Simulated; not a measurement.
# How long does SC-NEVPT2 take for CHGeP?

CHGeP has 4 atoms, and is taken here with a charge of +1 and with spin multiplicity 2. A run at the SC-NEVPT2(9,9)/cc-pVDZ level (64 basis functions) finished in 27 s, on 1 thread of an Arm Neoverse V2. Every run below took under five minutes.

Neighbour distances: Ge–P 2.08 Å, Ge–C 1.75 Å, C–H 1.08 Å. Single points, computed with an electronic-structure code. Settings: cc-pVDZ (64 functions). Each one ran with 1 thread of an Arm Neoverse V2.

| Method | Energy (hartree) | Correlation energy (hartree) | Wall time | Notes |
| --- | --- | --- | --- | --- |
| PBE | −2456.03811 | – | 21 s | unrestricted |
| revPBE | −2456.33174 | – | 20 s | unrestricted |
| r²SCAN | −2456.49587 | – | 73 s | unrestricted |
| HF | −2454.11192 | – | 17 s | unrestricted |
| B3LYP | −2456.61518 | – | 24 s | unrestricted |
| HSE06 | −2456.10511 | – | 31 s | unrestricted |
| PBE0 | −2456.11266 | – | 22 s | unrestricted |
| B2PLYP | −2455.96032 | – | 36 s | 20 frozen orbitals; unrestricted |
| MP2 | −2454.35512 | −0.24321 | 22 s | 15 frozen orbitals; unrestricted |
| RPA@PBE | −2454.53805 | −0.51154 | 24 s | 20 frozen orbitals; unrestricted |
| SC-NEVPT2(9,9) | −2454.37110 | – | 27 s | frozen core; restricted open-shell |

No ratio to PBE is drawn for the higher levels, because of different settings or searches for a lower state. ⟨S²⟩ of the unrestricted determinant reaches 2.08, against 0.75 for a pure spin state.

The SC-NEVPT2(9,9) run was launched with `dft run in.yaml --threads 1 --pin off --events-out ev --progress --plain --max-ram 2393MiB`.

Times are wall-clock times, each measured once on a host shared with other jobs, which makes it rough. The times of the program are those of a development build of December 2026. Unless noted, its times include a search for a lower state from other starts. Results belong to these settings; their convergence is not shown here.
